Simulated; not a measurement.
# What HF and r²SCAN cost for C6H2I2OS

C6H2I2OS has 12 atoms, and is taken here as neutral and with spin multiplicity 1. A run at the r²SCAN-D4/def2-SVP level (178 basis functions) needed 2.3 s, on 8 threads of an Arm Neoverse V2. Every run below took under ten seconds.

Neighbour distances include: C–I 2.10 to 2.11 Å, S–O 1.71 Å, C–S 1.76 to 2.24 Å, C–O 1.37 Å. Single points, run with an electronic-structure code. Hardware for each run: 8 threads of an Arm Neoverse V2.

| Method | Basis | Energy (hartree) | HOMO–LUMO gap (eV) | Wall time | Notes |
| --- | --- | --- | --- | --- | --- |
| r²SCAN-D4 | def2-SVP (178 functions) | −1298.27657 | 2.84 | 2.3 s | no search from other starts; core potential |
| HF | STO-3G (100 functions) | −14393.94864 | – | 0.85 s |  |

No cost ratio is given, since the runs differ in settings.

The r²SCAN-D4/def2-SVP run was launched with `dft run input.yaml --threads 8 --pin off --max-ram 13920MiB --events-out events.jsonl --progress --plain --runs-dir runs`.

Each time is the wall time of a single run on a shared host, where other jobs can slow it. The program was a development build of December 2026, and later builds may differ in speed. Unless noted, its times include a search for a lower state from other starts. The results hold for the settings shown, and need not be converged.
